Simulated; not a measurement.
# What PBE and CCSD(T) cost for Ge2H5OF

Ge2H5OF (SMILES [OH][GeH2][GeH2][F]) has 9 atoms, and is taken here as neutral and with spin multiplicity 1. A run at the CCSD(T)/def2-TZVPP level (228 basis functions) took 3.4 min, on 4 threads of an Arm Neoverse V1.

Neighbour distances include: Ge–Ge 2.44 Å, Ge–F 1.75 Å, Ge–O 1.79 Å, Ge–H 1.53 to 1.54 Å. Single points, run with an electronic-structure code. Each one ran with 4 threads of an Arm Neoverse V1.

| Method | Basis | Energy (hartree) | Correlation energy (hartree) | HOMO–LUMO gap (eV) | Dipole (D) | Wall time | Notes |
| --- | --- | --- | --- | --- | --- | --- | --- |
| PBE-D4 | def2-TZVPP (228 functions) | −4331.41091 | – | 4.75 | 1.65 | 2.3 s | also forces |
| r²SCAN-D4 | def2-TZVPP (228 functions) | −4332.12363 | – | 5.34 | 1.68 | 4.8 s | also forces |
| PBE0-D4 | def2-TZVPP (228 functions) | −4331.52021 | – | 6.91 | – | 3.2 s |  |
| ωB97M-V | def2-TZVPP (228 functions) | −4331.92597 | – | 10.80 | 1.65 | 11 s | also forces |
| ωB97X-V | def2-TZVPP (228 functions) | −4331.77895 | – | 11.19 | – | 7.5 s |  |
| B2PLYP | def2-TZVPP (228 functions) | −4331.37851 | – | – | – | 5.5 s | 20 frozen orbitals |
| MP2 | def2-QZVPP (442 functions) | −4329.76178 | −1.58008 | – | – | 24 s | 20 frozen orbitals |
| CCSD(T) | def2-TZVPP (228 functions) | −4329.14780 | −1.05969 | – | – | 3.4 min | 20 frozen orbitals |

On like hardware and at like settings, r²SCAN-D4/def2-TZVPP took about 2.1 times as long as PBE-D4/def2-TZVPP, and ωB97M-V/def2-TZVPP about 4.8 times. No ratio to PBE-D4/def2-TZVPP is drawn for the other higher levels, since the runs differ in settings.

The CCSD(T)/def2-TZVPP run was launched with `dft run in.yaml --threads 4 --pin off --events-out ev --progress --plain --max-ram 10444MiB`.

Times are wall-clock times, each measured once on a shared host, where other jobs can slow it. The program was a development build of December 2026, and later builds may differ in speed. Unless noted, its times include a search for a lower state from other starts. The results hold for the settings shown, and need not be converged.
